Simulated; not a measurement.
# The cost of calculations on As6

As6 has 6 atoms, and is taken here as neutral and with spin multiplicity 5, which need not be its ground state. A run at the PBE-QIDH/def2-TZVP level (288 basis functions) finished in 44 s, on 4 threads of an Intel Xeon 6975P-C (Granite Rapids), building on an earlier run. Every run below took under a minute.

Neighbour distances: As–As 2.38 to 2.57 Å. Single points, computed with an electronic-structure code. Settings: unrestricted; no search from other starts. Hardware for each run: 4 threads of an Intel Xeon 6975P-C (Granite Rapids).
- PBE-D4 (def2-TZVP, 288 functions; started from an earlier run): 7.5 s; energy −13413.33756 hartree
- r²SCAN-D4 (def2-TZVP, 288 functions; started from an earlier run): 16 s; energy −13415.26412 hartree
- HF (STO-3G, 108 functions): 4.3 s; energy −13255.82218 hartree
- LC-ωPBE (def2-TZVP, 288 functions; started from an earlier run): 18 s; energy −13413.42512 hartree
- PBE0-D4 (def2-TZVP, 288 functions; started from an earlier run): 22 s; energy −13413.70122 hartree
- PBE-QIDH (def2-TZVP, 288 functions; 54 frozen orbitals; started from an earlier run): 44 s; energy −13411.73377 hartree

No ratio to PBE-D4/def2-TZVP is drawn for the higher levels, because of a start from an earlier run.

The PBE-QIDH/def2-TZVP run was launched with `dft run in.yaml --threads 4 --pin off --events-out ev --progress --plain --max-ram 8704MiB`.

Each time is the wall time of a single run on a host shared with other jobs, which makes it rough. The program was a development build of December 2026, and later builds may differ in speed. Results belong to these settings; their convergence is not shown here.
